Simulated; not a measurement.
C7H10CuNO2 at 3 levels of theory: results, times and hardware

C7H10CuNO2 has 21 atoms, and is taken here as neutral and with spin multiplicity 3, which need not be its ground state. A run at the PBE0-D4/def2-TZVP level (415 basis functions) needed 50 s, on 4 threads of an Intel Xeon at 2.6 GHz.

Neighbour distances include: Cu–O 1.95 Å, Cu–C 1.78 Å, C–O 1.27 Å, C–N 1.18 to 1.41 Å. Single points, run with an electronic-structure code. Settings: def2-TZVP (415 functions); unrestricted; no search from other starts. Each one ran with 4 threads of an Intel Xeon at 2.6 GHz.

Method     Energy (hartree)  Wall time  Notes
PBE-D4     −2117.81079       37 s       started from an earlier run
r²SCAN-D4  −2118.34057       61 s       started from an earlier run
PBE0-D4    −2117.80857       50 s

No ratio to PBE-D4 is drawn for r²SCAN-D4 or PBE0-D4, because of different settings or a start from an earlier run.

The PBE0-D4 run was launched with:
    dft run in.yaml --threads 4 --pin off --events-out ev --progress --plain --max-ram 6963MiB

Each time is the wall time of a single run on a shared host, where other jobs can slow it. The program was a development build of December 2026, and later builds may differ in speed. Results belong to these settings; their convergence is not shown here.
